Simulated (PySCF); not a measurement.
The cost of calculations on C5H8O2

C5H8O2 (SMILES CC(=O)CCC=O) has 15 atoms, and is taken here as neutral and with spin multiplicity 1. An NMR calculation at the PBE0/pcSseg-1 level (159 basis functions) needed 23 s in PySCF, on 1 thread of an Arm Neoverse V1. Every run below took under a minute.

Neighbour distances: C–O 1.20 Å, C–C 1.50 to 1.53 Å, C–H 1.09 to 1.11 Å. NMR calculations, computed with PySCF 2.14.0 (with in-house routines). Settings: density fitting. Each one ran with 1 thread of an Arm Neoverse V1.

Method  Basis                     Mean C shielding (ppm)  Mean H shielding (ppm)  HOMO–LUMO gap (eV)  Wall time  Notes
KT2     pcSseg-0 (79 functions)   88.1                    29.35                   4.05                12 s       also field gradients and a triplet excitation
PW91    def2-SVP (138 functions)  91.5                    28.37                   3.81                19 s
PBE0    pcSseg-1 (159 functions)  80.2                    28.26                   6.66                23 s       also field gradients and fields on a grid

No ratio to KT2/pcSseg-0 is drawn for PBE0/pcSseg-1, since the runs differ in settings.

Each time is the wall time of a single run on a shared host, where other jobs can slow it. The results hold for the settings shown, and need not be converged.
